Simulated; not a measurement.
# The cost of calculations on C3H4O2

C3H4O2 (SMILES O=C1CCO1) has 9 atoms, and is taken here as neutral and with spin multiplicity 3, which need not be its ground state. A run at the B3LYP-D4/def2-TZVP level (179 basis functions) finished in 7.5 s, on 4 threads of an Intel Xeon at 2.7 GHz.

Neighbour distances: C–O 1.18 to 1.45 Å, C–C 1.52 to 1.53 Å, C–H 1.09 Å. Single points, computed with an electronic-structure code. Settings: unrestricted. Each one ran with 1 thread of an Arm Neoverse V2.

| Method | Basis | Energy (hartree) | Correlation energy (hartree) | Wall time | Notes |
| --- | --- | --- | --- | --- | --- |
| HF | cc-pVDZ (90 functions) | −265.48379 | – | 3.9 s |  |
| MP2 | STO-3G (29 functions) | −262.25749 | −0.18855 | 0.44 s | 5 frozen orbitals |
| CCSD | STO-3G (29 functions) | −262.31785 | −0.24891 | 0.74 s | 5 frozen orbitals |
| CCSD(T) | STO-3G (29 functions) | −262.32216 | −0.25322 | 0.78 s | 5 frozen orbitals |
| CCSDT | STO-3G (29 functions) | −262.32337 | −0.25441 | 8.4 s | 5 frozen orbitals |
| CCSDT(Q) | STO-3G (29 functions) | −262.32362 | −0.25466 | 14 s | 5 frozen orbitals |

No ratio to HF/cc-pVDZ is drawn for the higher levels, since the runs differ in settings. CCSDT(Q)/STO-3G lies 1.46 millihartree below CCSD(T)/STO-3G.

Another geometry was used too. Neighbour distances: C–O 1.19 to 1.47 Å, C–C 1.53 Å, C–H 1.09 Å. Single point with forces, computed with an electronic-structure code. Settings: def2-TZVP (179 functions); unrestricted. B3LYP-D4 took 7.5 s on 4 threads of an Intel Xeon at 2.7 GHz. Result: energy −267.07498 hartree, dipole 3.06 D.

The B3LYP-D4/def2-TZVP run was launched with `dft run input.yaml --threads 4 --pin off --max-ram 11264MiB --backend cpu --events-out ev --progress --plain --runs-dir out`.

Times are wall-clock times, each measured once on a shared host, where other jobs can slow it. The program was a development build of December 2026, and later builds may differ in speed. Unless noted, its times include a search for a lower state from other starts. The results hold for the settings shown, and need not be converged.
